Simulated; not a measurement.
# Timings for SnH2O2: PBE, RPA@PBE and more

SnH2O2 has 5 atoms, and is taken here as neutral and with spin multiplicity 1. A run at the RPA@PBE/def2-TZVP level (124 basis functions) needed 7.2 s, on 1 thread of an Arm Neoverse V1.

Neighbour distances: Sn–O 1.85 to 1.99 Å, Sn–H 1.71 Å, O–H 0.97 Å. Single points, run with an electronic-structure code. Settings: def2-TZVP (124 functions); core potential. Hardware for each run: 1 thread of an Arm Neoverse V1.

| Method | Energy (hartree) | Correlation energy (hartree) | Wall time | Notes |
| --- | --- | --- | --- | --- |
| BLYP | −365.92336 | – | 2.4 s |  |
| PBE | −365.83212 | – | 2.5 s |  |
| r²SCAN | −365.99007 | – | 5.1 s |  |
| HF | −364.24232 | – | 1.4 s |  |
| B3LYP | −366.05453 | – | 3.0 s |  |
| PBE0-D4 | −365.82245 | – | 2.9 s |  |
| ωB97M-V | −365.88239 | – | 12 s |  |
| B2PLYP | −365.68061 | – | 8.1 s | 6 frozen orbitals |
| MP2 | −365.05804 | −0.81571 | 2.8 s | 6 frozen orbitals |
| RPA@PBE | −365.37196 | −1.19171 | 7.2 s | 6 frozen orbitals |

With matching settings and hardware, r²SCAN took about 2.1 times as long as PBE, ωB97M-V about 4.9 times and MP2 about 1.2 times. No ratio to PBE is drawn for B2PLYP or RPA@PBE, because of searches for a lower state.

The RPA@PBE run was launched with `dft run run.yaml --threads 1 --pin off --max-ram 3480MiB --events-out events.jsonl --progress --plain --runs-dir runs`.

Times are wall-clock times, each measured once on a host shared with other jobs, which makes it rough. The program was a development build of December 2026, and later builds may differ in speed. Unless noted, its times include a search for a lower state from other starts. The results hold for the settings shown, and need not be converged.
